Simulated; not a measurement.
# C7H18Ge at 3 levels of theory: results, times and hardware

C7H18Ge has 26 atoms, and is taken here with a charge of −1 and with spin multiplicity 2. A run at the PBE0-D4/def2-TZVP level (373 basis functions) took 46 s, on 4 threads of an Arm Neoverse V2. Every run below took under a minute.

Neighbour distances: Ge–C 1.97 to 2.01 Å, C–C 1.54 Å, C–H 1.11 Å. Single points, run with an electronic-structure code. Settings: def2-TZVP (373 functions); unrestricted; no search from other starts. Each run used 4 threads of an Arm Neoverse V2.
- PBE-D4 (started from an earlier run): 16 s; energy −2353.95631 hartree
- CAM-B3LYP-D4 (started from an earlier run): 58 s; energy −2354.60693 hartree
- PBE0-D4: 46 s; energy −2354.05516 hartree

No ratio to PBE-D4 is drawn for CAM-B3LYP-D4 or PBE0-D4, because of different settings or a start from an earlier run. The highest filled level lies above zero in at least one run, where the extra charge is then held only by the finite basis.

The PBE0-D4 run was launched with `dft run in.yaml --threads 4 --pin off --events-out ev --progress --plain --max-ram 6963MiB`.

Each time is the wall time of a single run on a shared host, where other jobs can slow it. The program was a development build of December 2026, and later builds may differ in speed. The results hold for the settings shown, and need not be converged.
